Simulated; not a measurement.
# Timings for CH3Se: PBE, CCSD(T) and more

CH3Se has 5 atoms, and is taken here as neutral and with spin multiplicity 2. A run at the CCSD(T)/def2-TZVPP level (121 basis functions) took 49 s, on 2 threads of an Arm Neoverse V1. Every run below took under a minute.

Neighbour distances: C–Se 1.88 Å, Se–H 1.48 to 1.52 Å, C–H 1.11 Å. Single points, computed with an electronic-structure code. Settings: def2-TZVPP (121 functions); unrestricted. Each one ran with 2 threads of an Arm Neoverse V1.

| Method | Energy (hartree) | Correlation energy (hartree) | Wall time | Notes |
| --- | --- | --- | --- | --- |
| PBE-D4 | −2440.88453 | – | 1.9 s |  |
| r²SCAN-D4 | −2441.26319 | – | 4.9 s |  |
| B3LYP-D4 | −2441.33959 | – | 2.7 s |  |
| PBE0-D4 | −2440.96219 | – | 2.5 s |  |
| ωB97M-V | −2441.12558 | – | 10 s |  |
| CCSD(T) | −2439.76967 | −0.47493 | 49 s | 10 frozen orbitals |

No ratio to PBE-D4 is drawn for the higher levels, because of different settings or searches for a lower state.

The CCSD(T) run was launched with `dft run in.yaml --threads 2 --pin off --events-out ev --progress --plain --max-ram 4352MiB`.

Each time is the wall time of a single run on a host shared with other jobs, which makes it rough. The times of the program are those of a development build of December 2026. Unless noted, its times include a search for a lower state from other starts. Results belong to these settings; their convergence is not shown here.
